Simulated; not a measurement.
# PbO2: results and run times by method

The system is a crystal of composition PbO2. A run at the HSE06 level (6 atoms, 6×6×6 k mesh) took 77 s, on one NVIDIA H100 GPU and 2 threads of an AMD EPYC 7R13 (Zen 3).

Cell: 6 atoms, space group I4_1/amd, edges of 6.147 Å, angles of 139.8°, 139.8° and 58.2°, 16.00 Å³ per atom. Single points with forces, stress and bands on a path, run with an electronic-structure code. Settings: no spin polarisation.

| Method | Basis | k mesh | Gap (eV) | Pressure (GPa) | Largest force (eV/Å) | Wall time | Hardware | Notes |
| --- | --- | --- | --- | --- | --- | --- | --- | --- |
| PBE | PAW, 420 eV | 8×8×8 | none | 5.4 | 0.112 | 5.7 s | 2 threads, AMD EPYC 7R13 (Zen 3) |  |
| r²SCAN | PAW, 500 eV | 8×8×8 | 0.17 | 0.0 | 0.001 | 11 s | 2 threads, AMD EPYC 7R13 (Zen 3) | also fields on a grid |
| HSE06 | PAW, 420 eV | 6×6×6 | 0.69 | −2.7 | 0.175 | 77 s | 1 × NVIDIA H100 + 2 threads, AMD EPYC 7R13 (Zen 3) |  |
| PBE0 | PAW, 420 eV | 6×6×6 | 1.28 | −2.9 | 0.181 | 73 s | 1 × NVIDIA H100 + 2 threads, AMD EPYC 7R13 (Zen 3) |  |

No ratio to PBE is drawn for r²SCAN, HSE06 or PBE0, since the runs differ in hardware or settings.

Starting cell: 6 atoms, space group I4_1/amd, edges of 6.243 Å, angles of 139.7°, 139.7° and 58.3°, 16.80 Å³ per atom. Relaxations of cell and atoms, computed with an electronic-structure code. Further output: fields on a grid. Settings: an 8×8×8 k mesh; no spin polarisation. Each run used 2 threads of an AMD EPYC 7R13 (Zen 3).

| Method | Basis | Relaxed volume (Å³/atom) | Gap (eV) | Wall time |
| --- | --- | --- | --- | --- |
| PBEsol | PAW, 420 eV | 16.14 | none | 31 s |
| r²SCAN | PAW, 500 eV | 16.00 | 0.17 | 52 s |

No cost ratio is given, since the runs differ in settings.

The r²SCAN (relaxation) run was launched with `dft run input.yaml --threads 2 --pin off --max-ram 29491MiB --backend cpu --events-out ev --progress --plain --runs-dir out`.

Each time is the wall time of a single run on a host shared with other jobs, which makes it rough. Other jobs may have used the GPU too. The times of the program are those of a development build of December 2026. Gaps are read on the k mesh, which can miss the band edges. The results hold for the settings shown, and need not be converged.
